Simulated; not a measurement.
What HF and r²SCAN cost for C2H5BN

C2H5BN (SMILES [BH2-]1C=CN1) has 9 atoms, and is taken here with a charge of −1 and with spin multiplicity 1. A run at the r²SCAN-D4/def2-SVPD level (120 basis functions) needed 1.6 s, on 2 threads of an Intel Xeon Platinum 8259CL (Cascade Lake). Every run below took under ten seconds.

Neighbour distances include: C–N 1.40 Å, C–C 1.33 Å, B–N 1.61 Å, B–C 1.62 Å. Single points, computed with an electronic-structure code. Each one ran with 2 threads of an Intel Xeon Platinum 8259CL (Cascade Lake).

Method     Basis                      Energy (hartree)  Wall time  Notes
r²SCAN-D4  def2-SVPD (120 functions)  −158.59132        1.6 s      no search from other starts
HF         STO-3G (25 functions)      −155.65008        0.16 s

No ratio is drawn from the two times, since the runs differ in settings.

The r²SCAN-D4/def2-SVPD run was launched with:
    dft run input.yaml --threads 2 --pin off --max-ram 4350MiB --events-out events.jsonl --progress --plain --runs-dir runs

Times are wall-clock times, each measured once on a host shared with other jobs, which makes it rough. The program was a development build of December 2026, and later builds may differ in speed. Unless noted, its times include a search for a lower state from other starts. Results belong to these settings; their convergence is not shown here.
